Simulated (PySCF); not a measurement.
# What KT2 and PBE0 cost for C7H15F

C7H15F (SMILES CC(CF)C(C)(C)C) has 23 atoms, and is taken here as neutral and with spin multiplicity 1. An NMR calculation at the PBE0/pcSseg-1 level (211 basis functions) finished in 78 s in PySCF, on 1 thread of an Arm Neoverse N1.

Neighbour distances: C–F 1.38 Å, C–C 1.52 to 1.56 Å, C–H 1.10 to 1.11 Å. NMR calculations, run with PySCF 2.14.0 (with in-house routines). Settings: pcSseg-1 (211 functions); density fitting. Hardware for each run: 1 thread of an Arm Neoverse N1.
- KT2: 94 s; mean C shielding 145.2 ppm, mean H shielding 29.74 ppm, HOMO–LUMO gap 7.53 eV
- PBE0 (continuum solvent, tetrahydrofuran): 78 s; mean C shielding 147.4 ppm, mean H shielding 29.85 ppm, HOMO–LUMO gap 10.02 eV

No cost ratio is given, since the runs differ in settings.

Times are wall-clock times, each measured once on a shared host, where other jobs can slow it. Results belong to these settings; their convergence is not shown here.
